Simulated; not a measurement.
# The cost of calculations on C2HGeSi

C2HGeSi (SMILES C1=[C]2[Ge]=[Si]12) has 5 atoms, and is taken here as neutral and with spin multiplicity 2. A run at the CCSD(T)/def2-SVP level (83 basis functions) took 12 s, on 1 thread of an Intel Xeon 6975P-C (Granite Rapids). Every run below took under a minute.

Neighbour distances include: Ge–Si 2.70 Å, Ge–C 1.89 Å, Si–C 1.85 to 1.98 Å, C–C 1.33 Å. Single points, run with an electronic-structure code. Settings: unrestricted. Each one ran with 1 thread of an Intel Xeon 6975P-C (Granite Rapids).

| Method | Basis | Energy (hartree) | Correlation energy (hartree) | Dipole (D) | Wall time | Notes |
| --- | --- | --- | --- | --- | --- | --- |
| PBE0 | def2-TZVPD (180 functions) | −2442.76085 | – | 1.33 | 9.3 s | also forces |
| MP2 | def2-TZVPP (166 functions) | −2441.16273 | −0.61762 | – | 13 s | 16 frozen orbitals |
| CCSD(T) | def2-SVP (83 functions) | −2440.66863 | −0.57689 | – | 12 s | 16 frozen orbitals |

No ratio to PBE0/def2-TZVPD is drawn for MP2/def2-TZVPP or CCSD(T)/def2-SVP, since the runs differ in settings.

Another geometry was used too. Neighbour distances include: Ge–Si 2.75 Å, Ge–C 1.84 Å, Si–C 1.85 to 2.14 Å, C–C 1.34 Å. Single point, computed with an electronic-structure code. Settings: def2-SVP (83 functions); unrestricted; no search from other starts. r²SCAN-D4 took 3.3 s on 1 thread of an Intel Xeon 6975P-C (Granite Rapids). Result: energy −2442.70899 hartree.

The CCSD(T)/def2-SVP run was launched with `dft run input.yaml --threads 1 --pin off --max-ram 2610MiB --events-out events.jsonl --progress --plain --runs-dir runs`.

Times are wall-clock times, each measured once on a host shared with other jobs, which makes it rough. The program was a development build of December 2026, and later builds may differ in speed. Unless noted, its times include a search for a lower state from other starts. Results belong to these settings; their convergence is not shown here.
